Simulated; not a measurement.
# The cost of calculations on CuCl2

The system is a crystal of composition CuCl2. A run at the r²SCAN level (3 atoms, 12×12×8 k mesh) finished in 32 s, on 1 thread of an Arm Neoverse V1. Every run below took under a minute.

Cell: 3 atoms, space group P-3m1, edges of 3.540, 3.540 and 6.594 Å, angles of 90°, 90° and 120°, 23.85 Å³ per atom. Single points with forces and stress, computed with an electronic-structure code. Settings: a 12×12×8 k mesh; no spin polarisation. Each run used 1 thread of an Arm Neoverse V1.

| Method | Basis | Gap (eV) | Pressure (GPa) | Largest force (eV/Å) | Wall time |
| --- | --- | --- | --- | --- | --- |
| PBE | PAW, 420 eV | none | −0.1 | 0.030 | 10 s |
| r²SCAN | PAW, 500 eV | none | −1.6 | 0.153 | 32 s |

No ratio is drawn from the two times, since the runs differ in settings.

The r²SCAN run was launched with `dft run input.yaml --threads 1 --pin off --max-ram 2560MiB --backend cpu --events-out ev --progress --plain --runs-dir out`.

Each time is the wall time of a single run on a host shared with other jobs, which makes it rough. The times of the program are those of a development build of December 2026. Results belong to these settings; their convergence is not shown here.
